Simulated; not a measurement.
# How long does CCSD(T) take for K4H3?

K4H3 has 7 atoms, and is taken here with a charge of +1 and with spin multiplicity 1. A run at the CCSD(T)/def2-TZVPP level (174 basis functions) finished in 38 s, on 4 threads of an Arm Neoverse V2, building on an earlier run. Every run below took under a minute.

Neighbour distances: K–K 3.77 to 5.03 Å, K–H 2.43 to 2.90 Å. Single points, computed with an electronic-structure code. Settings: no search from other starts; started from an earlier run. Each run used 4 threads of an Arm Neoverse V2.

| Method | Basis | Energy (hartree) | Correlation energy (hartree) | HOMO–LUMO gap (eV) | Wall time | Notes |
| --- | --- | --- | --- | --- | --- | --- |
| PBE-D4 | def2-TZVP (150 functions) | −2400.45926 | – | 1.27 | 2.2 s | also forces |
| B97M-V | def2-TZVP (150 functions) | −2400.75921 | – | 1.71 | 11 s |  |
| r²SCAN-D4 | def2-TZVP (150 functions) | −2401.19386 | – | 2.15 | 4.3 s |  |
| HF | def2-TZVP (150 functions) | −2398.22385 | – | 6.56 | 0.80 s |  |
| PBE0-D4 | def2-TZVP (150 functions) | −2400.65670 | – | 2.78 | 2.8 s |  |
| CCSD(T) | def2-TZVPP (174 functions) | −2399.00668 | −0.78225 | – | 38 s | 20 frozen orbitals |

No ratio to PBE-D4/def2-TZVP is drawn for the higher levels, since the runs differ in settings.

The CCSD(T)/def2-TZVPP run was launched with `dft run in.yaml --threads 4 --pin off --events-out ev --progress --plain --max-ram 3916MiB`.

Each time is the wall time of a single run on a host shared with other jobs, which makes it rough. The times of the program are those of a development build of December 2026. Results belong to these settings; their convergence is not shown here.
